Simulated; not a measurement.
How long does RPA@PBE take for C2Cr2?

C2Cr2 has 4 atoms, and is taken here as neutral and with spin multiplicity 3, which need not be its ground state. A run at the RPA@PBE/def2-TZVP level (152 basis functions) needed 2.1 s, on 4 threads of an AMD EPYC 9R45 (Zen 5), building on an earlier run.

Neighbour distances: Cr–Cr 1.79 Å, Cr–C 1.90 to 2.04 Å, C–C 1.31 Å. Single points, run with an electronic-structure code. Settings: def2-TZVP (152 functions); unrestricted; no search from other starts; started from an earlier run. Each run used 4 threads of an AMD EPYC 9R45 (Zen 5).

Method      Energy (hartree)  Correlation energy (hartree)  Wall time  Notes
LDA         −2159.86544       –                             0.95 s
PBE-D4      −2164.48231       –                             2.5 s
r²SCAN-D4   −2164.89725       –                             5.5 s
HF          −2162.03761       –                             2.9 s
PBE0-D4     −2164.42188       –                             3.4 s
r²SCAN0-D4  −2164.76123       –                             7.0 s
ωB97M-V     −2164.76198       –                             14 s
RPA@PBE     −2163.69578       −2.08112                      2.1 s      12 frozen orbitals

No ratio to PBE-D4 is drawn for the higher levels, because of a start from an earlier run. ⟨S²⟩ of the unrestricted determinant reaches 5.50, against 2.00 for a pure spin state.

The RPA@PBE run was launched with:
    dft run in.yaml --threads 4 --pin off --events-out ev --progress --plain --max-ram 3916MiB

Each time is the wall time of a single run on a shared host, where other jobs can slow it. The program was a development build of December 2026, and later builds may differ in speed. The results hold for the settings shown, and need not be converged.
